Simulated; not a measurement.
What PBEsol and HSE06 cost for Ca33F64

The system is a supercell of composition Ca33F64. A run at the HSE06 level (97 atoms, 1×1×1 shifted k mesh) took 65 s, on one NVIDIA GB200 GPU and 8 threads of an Arm Neoverse V2. Every run below took under five minutes.

Cell: 97 atoms, edges of 10.843 Å, angles of 90°, 13.14 Å³ per atom. Single point with forces, populations and analysis of states, run with an electronic-structure code. Settings: plane waves to 420 eV with PAW; a 1×1×1 shifted k mesh; spin-polarised; symmetry off. HSE06 took 65 s on one NVIDIA GB200 GPU and 8 threads of an Arm Neoverse V2. Result: gap 0.85 eV, largest force 0.193 eV/Å, net moment 2.00 μB.

Starting cell: 97 atoms, edges of 10.843 Å, angles of 90°, 13.14 Å³ per atom. Its atoms' positions may differ from those above. Relaxation of the atoms, computed with an electronic-structure code. Further output: populations. Settings: plane waves to 420 eV with PAW; a 1×1×1 shifted k mesh; no spin polarisation; symmetry off. PBEsol took 21 s on one NVIDIA H100 GPU and 4 threads of an AMD EPYC 7R13 (Zen 3). Result: gap 0.18 eV.

The HSE06 run was launched with:
    dft run in.yaml --threads 8 --pin off --max-ram 118750MiB --runs-dir r --events-out ev --progress --plain --backend cuda --devices 0, --max-vram 170GiB

Each time is the wall time of a single run on a host shared with other jobs, which makes it rough. Other jobs may have used the GPU too. The times of the program are those of a development build of December 2026. With spin, its times can include a search for a lower state. Gaps lie between the cell's highest filled and lowest empty level on the k mesh. The results hold for the settings shown, and need not be converged.
